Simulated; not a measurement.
# Timings for Rb2TeBr6: PBEsol and r²SCAN

The system is a crystal of composition Rb2TeBr6. A relaxation of cell and atoms at the r²SCAN+rVV10 level (9 atoms, 6×6×2 k mesh) finished in 7.2 min, on 4 threads of an Arm Neoverse V1. Every run below took under ten minutes.

Starting cell: 9 atoms, space group C2/m, edges of 8.683, 8.683 and 10.136 Å, angles of 105.1°, 105.1° and 29.6°, 40.39 Å³ per atom. Relaxation of cell and atoms, run with an electronic-structure code. Settings: plane waves to 500 eV with PAW; a 6×6×2 k mesh; no spin polarisation. r²SCAN+rVV10 took 7.2 min on 4 threads of an Arm Neoverse V1. Result: relaxed volume 38.93 Å³/atom, gap 0.57 eV.

Starting cell: 9 atoms, space group C2/m, edges of 7.236, 7.236 and 9.769 Å, angles of 102.3°, 102.3° and 40.1°, 35.64 Å³ per atom. Relaxation of cell and atoms, run with an electronic-structure code. Settings: plane waves to 420 eV with PAW; a 4×4×2 k mesh; no spin polarisation. PBEsol took 2.9 min on 4 threads of an Arm Neoverse V1. Result: relaxed volume 40.39 Å³/atom, gap 0.45 eV.

The r²SCAN+rVV10 run was launched with `dft run input.yaml --threads 4 --pin off --max-ram 4608MiB --backend cpu --events-out ev --progress --plain --runs-dir out`.

Times are wall-clock times, each measured once on a shared host, where other jobs can slow it. The times of the program are those of a development build of December 2026. Gaps are read on the k mesh, which can miss the band edges. Results belong to these settings; their convergence is not shown here.
